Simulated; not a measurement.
# How long does ωB97 take for C5H15AsSi?

C5H15AsSi has 22 atoms, and is taken here with a charge of +1 and with spin multiplicity 2. A run at the ωB97/def2-SVP level (195 basis functions) needed 9.0 s, on 4 threads of an AMD EPYC 7R13 (Zen 3).

Neighbour distances include: Si–As 2.36 Å, C–As 1.98 to 2.00 Å, C–C 1.52 Å, Si–H 1.49 Å. Single point with forces, run with an electronic-structure code. Settings: def2-TZVP (330 functions); unrestricted. RPBE took 7.0 s on one NVIDIA H100 GPU and 4 threads of an AMD EPYC 7R13 (Zen 3). Result: energy −2724.57887 hartree.

Another geometry was used too. Neighbour distances include: Si–As 2.37 Å, C–As 2.01 to 2.04 Å, C–C 1.51 to 1.53 Å, Si–H 1.45 to 1.53 Å. The geometry need not be a minimum. Single point, computed with an electronic-structure code. Settings: def2-SVP (195 functions); unrestricted. ωB97 took 9.0 s on 4 threads of an AMD EPYC 7R13 (Zen 3). Result: energy −2724.18580 hartree.

The ωB97/def2-SVP run was launched with `dft run in.yaml --threads 4 --pin off --events-out ev --progress --plain --max-ram 66560MiB --backend cpu`.

Times are wall-clock times, each measured once on a host shared with other jobs, which makes it rough. Other jobs may have used the GPU too. The times of the program are those of a development build of December 2026. Unless noted, its times include a search for a lower state from other starts. Results belong to these settings; their convergence is not shown here.
